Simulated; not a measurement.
# What PBEsol and r²SCAN cost for YbNi2B2C

The system is a periodic cell of composition YbNi2B2C. A run at the r²SCAN level (24 atoms, 4×3×3 shifted k mesh) finished in 17 s, on 8 threads of an Arm Neoverse V2. Every run below took under a minute.

Cell: 24 atoms, space group I4/mmm, edges of 5.713, 6.946 and 6.946 Å, angles of 90°, 107.7° and 107.7°, 10.37 Å³ per atom. Single point with forces, stress and fields on a grid, computed with an electronic-structure code. Settings: plane waves to 420 eV with PAW; a 4×3×3 shifted k mesh; no spin polarisation. PBEsol took 12 s on 8 threads of an Intel Xeon Platinum 8259CL (Cascade Lake). Result: no gap, pressure 0.0 GPa, largest force 0.023 eV/Å.

Another cell: 24 atoms, space group I4/mmm, edges of 5.731, 6.997 and 6.997 Å, angles of 90°, 107.8° and 107.8°, 10.55 Å³ per atom. Single point with forces, stress and fields on a grid, run with an electronic-structure code. Settings: plane waves to 500 eV with PAW; a 4×3×3 shifted k mesh; no spin polarisation. r²SCAN took 17 s on 8 threads of an Arm Neoverse V2. Result: no gap, pressure 0.0 GPa, largest force 0.025 eV/Å.

The r²SCAN run was launched with `dft run input.yaml --threads 8 --pin off --max-ram 14336MiB --backend cpu --events-out ev --progress --plain --runs-dir out`.

Times are wall-clock times, each measured once on a host shared with other jobs, which makes it rough. The program was a development build of December 2026, and later builds may differ in speed. Results belong to these settings; their convergence is not shown here.
